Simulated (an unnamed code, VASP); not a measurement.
# CuBTe2 at 5 levels of theory: results, times and hardware

The system is a crystal of composition CuBTe2. A run at the HSE06 level (4 atoms, 4×4×4 k mesh) needed 1.7 min in the unnamed code, on 2 threads of an Arm Neoverse V1.

Cell: 4 atoms, space group P-4m2, edges of 3.874, 3.874 and 5.829 Å, angles of 90°, 21.87 Å³ per atom. Single points with forces, stress and bands on a path, run with the unnamed code. Settings: no spin polarisation. Each run used 2 threads of an Arm Neoverse V1.

| Method | Basis | k mesh | Gap (eV) | Pressure (GPa) | Largest force (eV/Å) | Wall time |
| --- | --- | --- | --- | --- | --- | --- |
| PBE | PAW, 420 eV | 6×6×4 | none | 1.4 | 0.120 | 10 s |
| r²SCAN | PAW, 500 eV | 6×6×4 | none | 0.0 | 0.000 | 13 s |
| HSE06 | PAW, 420 eV | 4×4×4 | 0.36 | −0.1 | 0.399 | 1.7 min |
| PBE0 | PAW, 420 eV | 4×4×4 | 1.02 | −0.2 | 0.404 | 1.7 min |

No ratio to PBE is drawn for r²SCAN, HSE06 or PBE0, since the runs differ in settings.

The starting cell is the same as above. Relaxation of cell and atoms, computed with VASP 6.6.1. Settings: plane waves to 600 eV with PAW (B, Cu, Te); a 4×4×4 k mesh; no spin polarisation; HSE06 with 4 MPI ranks on an Intel Xeon 6975P-C (Granite Rapids). Result: relaxed volume 21.83 Å³/atom, gap 0.31 eV.

HSE06 includes a first relaxation with PBE.

Starting cell: 4 atoms, space group P-4m2, edges of 3.897, 3.897 and 5.877 Å, angles of 90°, 22.31 Å³ per atom. Relaxations of cell and atoms, computed with the unnamed code. Settings: a 6×6×4 k mesh; no spin polarisation. Each run used 2 threads of an Arm Neoverse V1.

| Method | Basis | Relaxed volume (Å³/atom) | Gap (eV) | Wall time |
| --- | --- | --- | --- | --- |
| PBEsol | PAW, 420 eV | 21.34 | none | 26 s |
| r²SCAN | PAW, 500 eV | 21.87 | none | 53 s |

The HSE06 (unnamed code) run was launched with `dft run input.yaml --threads 2 --pin off --max-ram 2211MiB --backend cpu --events-out ev --progress --plain --runs-dir out`.

Times are wall-clock times, each measured once on a host shared with other jobs, which makes it rough. The times of the unnamed code are those of a development build of December 2026. Gaps are read on the k mesh, which can miss the band edges. Results belong to these settings; their convergence is not shown here.
